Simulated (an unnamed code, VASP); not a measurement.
# What PBE and HSE06 cost for B2BiP

The system is a crystal of composition B2BiP. A run at the HSE06 level (8 atoms, 6×6×6 k mesh) finished in 6.9 min in the unnamed code, on 4 threads of an Arm Neoverse V2.

Cell: 8 atoms, space group R3m, edges of 11.846 Å, angles of 17.3°, 15.95 Å³ per atom. Single points with forces, stress and bands on a path, computed with the unnamed code. Settings: no spin polarisation. Each one ran with 4 threads of an Arm Neoverse V2.
- PBE (plane waves to 420 eV with PAW; 8×8×8 mesh; also fields on a grid): 16 s; no gap, pressure 1.3 GPa, largest force 0.120 eV/Å
- r²SCAN (plane waves to 500 eV with PAW; 8×8×8 mesh): 23 s; no gap, pressure 0.0 GPa, largest force 0.001 eV/Å
- HSE06 (plane waves to 420 eV with PAW; 6×6×6 mesh): 6.9 min; gap 0.32 eV, pressure −1.8 GPa, largest force 0.197 eV/Å

No ratio to PBE is drawn for r²SCAN or HSE06, since the runs differ in settings.

Starting cell: 4 atoms, space group R3m, edges of 6.221 Å, angles of 33.2°, 16.08 Å³ per atom. Relaxation of cell and atoms, run with VASP 6.6.1. Settings: plane waves to 550 eV with PAW (B, Bi_d, P); an 8×8×8 k mesh; no spin polarisation. r²SCAN result: relaxed volume 15.87 Å³/atom, gap 0.09 eV.

The HSE06 run was launched with `dft run input.yaml --threads 4 --pin off --max-ram 5529MiB --backend cpu --events-out ev --progress --plain --runs-dir out`.

Each time is the wall time of a single run on a host shared with other jobs, which makes it rough. The unnamed code was a development build of December 2026, and later builds may differ in speed. Gaps are read on the k mesh, which can miss the band edges. The results hold for the settings shown, and need not be converged.
